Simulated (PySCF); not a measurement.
# How long does MP2 take for CH3Zn?

CH3Zn has 5 atoms, and is taken here as neutral and with spin multiplicity 2. A run at the MP2/def2-QZVPP level (247 basis functions) took 3.3 min in PySCF, on 1 thread of an Intel Xeon at 2.5 GHz (Skylake/Cascade Lake). Every run below took under five minutes.

Neighbour distances: Zn–C 2.02 Å, C–H 1.09 Å. Single points, computed with PySCF 2.14.0. Settings: unrestricted; density fitting. Each run used 1 thread of an Intel Xeon at 2.5 GHz (Skylake/Cascade Lake).

| Method | Basis | Energy (hartree) | Correlation energy (hartree) | Dipole (D) | Wall time | Notes |
| --- | --- | --- | --- | --- | --- | --- |
| PBE-D4 | def2-TZVPP (137 functions) | −1818.95211 | – | 0.39 | 29 s |  |
| SVWN5 | def2-TZVPP (137 functions) | −1816.00151 | – | 0.41 | 19 s |  |
| r²SCAN-D4 | def2-TZVPP (137 functions) | −1819.23447 | – | 0.28 | 52 s |  |
| B3LYP-D4 | def2-TZVPP (137 functions) | −1819.33796 | – | 0.25 | 26 s |  |
| PBE0-D4 | def2-TZVPP (137 functions) | −1818.97658 | – | 0.20 | 2.9 min |  |
| ωB97M-V | def2-TZVPP (137 functions) | −1819.14604 | – | 0.10 | 1.9 min |  |
| PBE-QIDH | def2-TZVPP (137 functions) | −1818.83632 | – | – | 2.1 min | 6 frozen orbitals |
| MP2 | def2-QZVPP (247 functions) | −1818.48921 | −1.05171 | – | 3.3 min | 6 frozen orbitals |
| CCSD(T) | def2-SVP (60 functions) | −1817.61433 | −0.51280 | – | 70 s | 6 frozen orbitals |

With matching settings and hardware, r²SCAN-D4/def2-TZVPP took about 1.8 times as long as PBE-D4/def2-TZVPP, ωB97M-V/def2-TZVPP about 3.9 times and PBE-QIDH/def2-TZVPP about 4.3 times. No ratio to PBE-D4/def2-TZVPP is drawn for MP2/def2-QZVPP or CCSD(T)/def2-SVP, since the runs differ in settings.

The MP2/def2-QZVPP run was launched with `python input.py`.

Each time is the wall time of a single run on a shared host, where other jobs can slow it. Results belong to these settings; their convergence is not shown here.
